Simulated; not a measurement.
# The cost of calculations on WH6OClF

WH6OClF has 10 atoms, and is taken here as neutral and with spin multiplicity 1. A geometry optimisation at the PBE0-D4/def2-SVP level (108 basis functions) needed 95 s, on 2 threads of an Arm Neoverse N1. Every run below took under five minutes.

Neighbour distances at the start: W–Cl 2.37 Å, W–F 1.88 Å, W–H 1.65 to 1.68 Å, O–H 0.97 to 0.99 Å. No bond of normal length joins WH4ClF and H2O, which come within 2.57 Å. Geometry optimisation, computed with an electronic-structure code. Settings: def2-SVP (108 functions); core potential. PBE0-D4 took 95 s on 2 threads of an Arm Neoverse N1. Result: energy −705.38305 hartree, dipole 4.92 D.

Neighbour distances at the start: W–Cl 2.37 Å, W–F 1.88 Å, W–H 1.67 to 1.70 Å, O–H 0.98 to 0.99 Å. No bond of normal length joins WH4ClF and H2O, which come within 2.57 Å. Geometry optimisation, computed with an electronic-structure code. Settings: def2-SVP (108 functions); core potential. PBE-D4 took 28 s on 2 threads of an Arm Neoverse V1. Result: energy −705.40363 hartree, dipole 3.86 D.

The PBE0-D4 run was launched with `dft run input.yaml --threads 2 --pin off --max-ram 3072MiB --backend cpu --events-out ev --progress --plain --runs-dir out`.

Each time is the wall time of a single run on a shared host, where other jobs can slow it. The times of the program are those of a development build of December 2026. Unless noted, its times include a search for a lower state from other starts. The results hold for the settings shown, and need not be converged.
